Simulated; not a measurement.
# Timings for C5H8O: r²SCAN and PBE-QIDH

C5H8O has 14 atoms, and is taken here with a charge of +1 and with spin multiplicity 2. A run at the PBE-QIDH/cc-pVDZ level (124 basis functions) finished in 13 s, on 4 threads of an Arm Neoverse V1. Every run below took under a minute.

Neighbour distances: C–O 1.36 Å, C–C 1.33 to 1.50 Å, O–H 0.96 Å, C–H 1.08 to 1.09 Å. Single points, computed with an electronic-structure code. Settings: unrestricted. Hardware for each run: 4 threads of an Arm Neoverse V1.

| Method | Basis | Energy (hartree) | Wall time | Notes |
| --- | --- | --- | --- | --- |
| r²SCAN-D3(BJ)-ATM | def2-TZVP (234 functions) | −270.17253 | 6.5 s | no search from other starts; also forces |
| PBE-QIDH | cc-pVDZ (124 functions) | −269.80313 | 13 s | 6 frozen orbitals |

No ratio is drawn from the two times, since the runs differ in settings.

The PBE-QIDH/cc-pVDZ run was launched with `dft run in.yaml --threads 4 --pin off --events-out ev --progress --plain --max-ram 10444MiB`.

Times are wall-clock times, each measured once on a shared host, where other jobs can slow it. The program was a development build of December 2026, and later builds may differ in speed. Unless noted, its times include a search for a lower state from other starts. The results hold for the settings shown, and need not be converged.
